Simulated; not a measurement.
# How long does HSE06 take for NbZn47O48?

The system is a supercell of composition NbZn47O48 with a charge of −1 per cell. A run at the HSE06 level (96 atoms, 1×1×1 shifted k mesh) took 43 s, on one NVIDIA GB200 GPU and 8 threads of an Arm Neoverse V2. Every run below took under a minute.

Cell: 96 atoms, edges of 9.690, 11.189 and 10.429 Å, angles of 90°, 11.78 Å³ per atom. Single point with forces, populations and analysis of states, computed with an electronic-structure code. Settings: plane waves to 420 eV with PAW; a 1×1×1 shifted k mesh; no spin polarisation; symmetry off. HSE06 took 43 s on one NVIDIA GB200 GPU and 8 threads of an Arm Neoverse V2. Result: gap 0.42 eV, largest force 1.188 eV/Å.

At one k point in this cell, the results of HSE06 may be off. The forces show that the atoms are well away from equilibrium.

Starting cell: 96 atoms, edges of 9.690, 11.189 and 10.429 Å, angles of 90°, 11.78 Å³ per atom. Its atoms' positions may differ from those above. Relaxation of the atoms, run with an electronic-structure code. Further output: populations. Settings: plane waves to 420 eV with PAW; a 1×1×1 shifted k mesh; no spin polarisation; symmetry off. PBEsol took 9.2 s on one NVIDIA GB200 GPU and 8 threads of an Arm Neoverse V2. Result: gap 0.12 eV.

The HSE06 run was launched with `dft run in.yaml --threads 8 --pin off --max-ram 118750MiB --runs-dir r --events-out ev --progress --plain --backend cuda --devices 0, --max-vram 170GiB`.

Each time is the wall time of a single run on a shared host, where other jobs can slow it. Other jobs may have used the GPU too. The program was a development build of December 2026, and later builds may differ in speed. Gaps lie between the cell's highest filled and lowest empty level on the k mesh. Results belong to these settings; their convergence is not shown here.
